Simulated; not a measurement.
# What BLYP and revPBE0 cost for GaSi2H7O2

GaSi2H7O2 has 12 atoms, and is taken here with a charge of −1 and with spin multiplicity 2. A run at the revPBE0-D4/cc-pVTZ-DK level (269 basis functions) needed 34 s, on 4 threads of an Arm Neoverse V1.

Neighbour distances: Ga–O 1.77 Å, Si–O 1.63 Å, Ga–H 1.54 Å, Si–H 1.49 Å. Single points, computed with an electronic-structure code. Settings: unrestricted. Each run used 4 threads of an Arm Neoverse V1.
- BLYP (aug-pcseg-2, 412 functions): 3.2 min; energy −2658.81171 hartree
- revPBE0-D4 (cc-pVTZ-DK, 269 functions; scalar-relativistic): 34 s; energy −2678.72769 hartree

No ratio is drawn from the two times, since the runs differ in settings.

The revPBE0-D4/cc-pVTZ-DK run was launched with `dft run in.yaml --threads 4 --pin off --events-out ev --progress --plain --max-ram 10444MiB`.

Times are wall-clock times, each measured once on a shared host, where other jobs can slow it. The program was a development build of December 2026, and later builds may differ in speed. Unless noted, its times include a search for a lower state from other starts. The results hold for the settings shown, and need not be converged.
